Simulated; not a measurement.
The cost of calculations on ScSi2H7O3

ScSi2H7O3 has 13 atoms, and is taken here as neutral and with spin multiplicity 1. A run at the r²SCAN-D4/def2-SVP level (144 basis functions) took 3.9 s, on 2 threads of an Arm Neoverse V2. Every run below took under ten seconds.

Neighbour distances include: Sc–Si 2.84 to 3.41 Å, Sc–O 1.90 to 2.28 Å, Si–O 1.57 to 1.75 Å, Sc–H 1.75 Å. Single points, run with an electronic-structure code. Each one ran with 2 threads of an Arm Neoverse V2.

Method     Basis                     Energy (hartree)  HOMO–LUMO gap (eV)  Wall time  Notes
r²SCAN-D4  def2-SVP (144 functions)  −1569.16064       4.14                3.9 s      no search from other starts
HF         STO-3G (58 functions)     −1549.28044       –                   0.86 s

No cost ratio is given, since the runs differ in settings.

The r²SCAN-D4/def2-SVP run was launched with:
    dft run input.yaml --threads 2 --pin off --max-ram 6090MiB --events-out events.jsonl --progress --plain --runs-dir runs

Times are wall-clock times, each measured once on a host shared with other jobs, which makes it rough. The times of the program are those of a development build of December 2026. Unless noted, its times include a search for a lower state from other starts. Results belong to these settings; their convergence is not shown here.
